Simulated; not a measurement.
# How long does CCSD(T) take for CH5BOSSi?

CH5BOSSi (SMILES O=CSB[SiH3]) has 10 atoms, and is taken here as neutral and with spin multiplicity 1. A run at the CCSD(T)/def2-TZVPP level (247 basis functions) finished in 41 s, on 4 threads of an AMD EPYC 9R45 (Zen 5). Every run below took under a minute.

Neighbour distances include: C–S 1.80 Å, B–S 1.77 Å, B–Si 2.01 Å, C–O 1.19 Å. Single points, run with an electronic-structure code. Hardware for each run: 4 threads of an AMD EPYC 9R45 (Zen 5).

| Method | Basis | Energy (hartree) | Correlation energy (hartree) | HOMO–LUMO gap (eV) | Dipole (D) | Wall time | Notes |
| --- | --- | --- | --- | --- | --- | --- | --- |
| PBE-D4 | def2-TZVPP (247 functions) | −828.45560 | – | 3.24 | 1.68 | 1.3 s | also forces |
| r²SCAN-D4 | def2-TZVPP (247 functions) | −828.81093 | – | 3.72 | 1.88 | 2.1 s | also forces |
| B3LYP-D4 | def2-TZVPP (247 functions) | −829.00126 | – | 5.18 | 1.95 | 2.3 s | also forces |
| PBE0-D4 | def2-TZVPP (247 functions) | −828.51989 | – | 5.56 | – | 1.6 s |  |
| ωB97X-V | def2-TZVPP (247 functions) | −828.78918 | – | 10.07 | – | 3.5 s |  |
| B2PLYP | def2-TZVPP (247 functions) | −828.58050 | – | – | – | 2.6 s | 13 frozen orbitals |
| MP2 | def2-QZVPP (461 functions) | −827.72984 | −0.84480 | – | – | 9.5 s | 13 frozen orbitals |
| CCSD(T) | def2-TZVPP (247 functions) | −827.73283 | −0.87411 | – | – | 41 s | 13 frozen orbitals |

On like hardware and at like settings, r²SCAN-D4/def2-TZVPP took about 1.6 times as long as PBE-D4/def2-TZVPP, and B3LYP-D4/def2-TZVPP about 1.7 times. No ratio to PBE-D4/def2-TZVPP is drawn for the other higher levels, since the runs differ in settings.

The CCSD(T)/def2-TZVPP run was launched with `dft run in.yaml --threads 4 --pin off --events-out ev --progress --plain --max-ram 10444MiB`.

Times are wall-clock times, each measured once on a shared host, where other jobs can slow it. The times of the program are those of a development build of December 2026. Unless noted, its times include a search for a lower state from other starts. The results hold for the settings shown, and need not be converged.
